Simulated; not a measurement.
# CH5OSb at 3 levels of theory: results, times and hardware

CH5OSb has 8 atoms, and is taken here as neutral and with spin multiplicity 3, which need not be its ground state. A run at the PBE0-D4/def2-TZVP level (142 basis functions) finished in 2.8 s, on 4 threads of an Arm Neoverse V1.

Neighbour distances: Sb–O 1.97 Å, C–O 1.40 Å, Sb–H 1.71 to 1.72 Å, C–H 1.09 to 1.10 Å. Single points, computed with an electronic-structure code. Settings: def2-TZVP (142 functions); unrestricted; no search from other starts; core potential. Each one ran with 4 threads of an Arm Neoverse V1.
- PBE-D4 (started from an earlier run): 1.9 s; energy −356.33959 hartree
- r²SCAN-D4 (started from an earlier run): 4.0 s; energy −356.50668 hartree
- PBE0-D4: 2.8 s; energy −356.34906 hartree

No ratio to PBE-D4 is drawn for r²SCAN-D4 or PBE0-D4, because of different settings or a start from an earlier run.

The PBE0-D4 run was launched with `dft run in.yaml --threads 4 --pin off --events-out ev --progress --plain --max-ram 3916MiB`.

Times are wall-clock times, each measured once on a host shared with other jobs, which makes it rough. The program was a development build of December 2026, and later builds may differ in speed. Results belong to these settings; their convergence is not shown here.
